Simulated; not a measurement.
# The cost of calculations on InSi30C32

The system is a supercell of composition InSi30C32. A run at the HSE06 level (63 atoms, 1×1×1 shifted k mesh) took 35 s, on one NVIDIA H100 GPU and 4 threads of an AMD EPYC 7R13 (Zen 3). Every run below took under a minute.

Cell: 63 atoms, edges of 8.714 Å, angles of 90°, 10.50 Å³ per atom. Single point with forces, populations, fields on a grid and analysis of states, computed with an electronic-structure code. Settings: plane waves to 420 eV with PAW; a 1×1×1 shifted k mesh; spin-polarised; symmetry off. HSE06 took 35 s on one NVIDIA H100 GPU and 4 threads of an AMD EPYC 7R13 (Zen 3). Result: largest force 0.684 eV/Å.

At one k point in this cell, the results of HSE06 may be off. The forces show that the atoms are well away from equilibrium.

Starting cell: 63 atoms, edges of 8.714 Å, angles of 90°, 10.50 Å³ per atom. Its atoms' positions may differ from those above. Relaxation of the atoms, computed with an electronic-structure code. Further output: populations and fields on a grid. Settings: plane waves to 420 eV with PAW; a 1×1×1 shifted k mesh; spin-polarised; symmetry off. PBEsol took 29 s on one NVIDIA H100 GPU and 4 threads of an AMD EPYC 7R13 (Zen 3). Result: gap 0.48 eV, net moment 1.00 μB.

The HSE06 run was launched with `dft run in.yaml --threads 4 --pin off --max-ram 61750MiB --runs-dir r --events-out ev --progress --plain --backend cuda --devices 0, --max-vram 37GiB`.

Times are wall-clock times, each measured once on a shared host, where other jobs can slow it. Other jobs may have used the GPU too. The program was a development build of December 2026, and later builds may differ in speed. With spin, its times can include a search for a lower state. Gaps lie between the cell's highest filled and lowest empty level on the k mesh. The 1×1×1 mesh is coarse, and a denser one would cost more. Some runs may not have reached the lowest state. Results belong to these settings; their convergence is not shown here.
